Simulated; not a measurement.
# How long does r²SCAN take for C2H4OZn?

C2H4OZn has 8 atoms, and is taken here as neutral and with spin multiplicity 1. A run at the r²SCAN-D4/def2-SVP level (93 basis functions) took 2.4 s, on 2 threads of an Arm Neoverse V2.

Neighbour distances: Zn–O 1.50 Å, Zn–C 1.49 to 1.50 Å, C–O 1.41 Å, Zn–H 1.38 to 1.46 Å. Single points, run with an electronic-structure code. Each run used 2 threads of an Arm Neoverse V2.
- r²SCAN-D4 (def2-SVP, 93 functions; no search from other starts): 2.4 s; energy −1931.73377 hartree
- HF (STO-3G, 37 functions): 0.42 s; energy −1907.35071 hartree

No ratio is drawn from the two times, since the runs differ in settings.

The r²SCAN-D4/def2-SVP run was launched with `dft run input.yaml --threads 2 --pin off --max-ram 4350MiB --events-out events.jsonl --progress --plain --runs-dir runs`.

Each time is the wall time of a single run on a host shared with other jobs, which makes it rough. The times of the program are those of a development build of December 2026. Unless noted, its times include a search for a lower state from other starts. The results hold for the settings shown, and need not be converged.
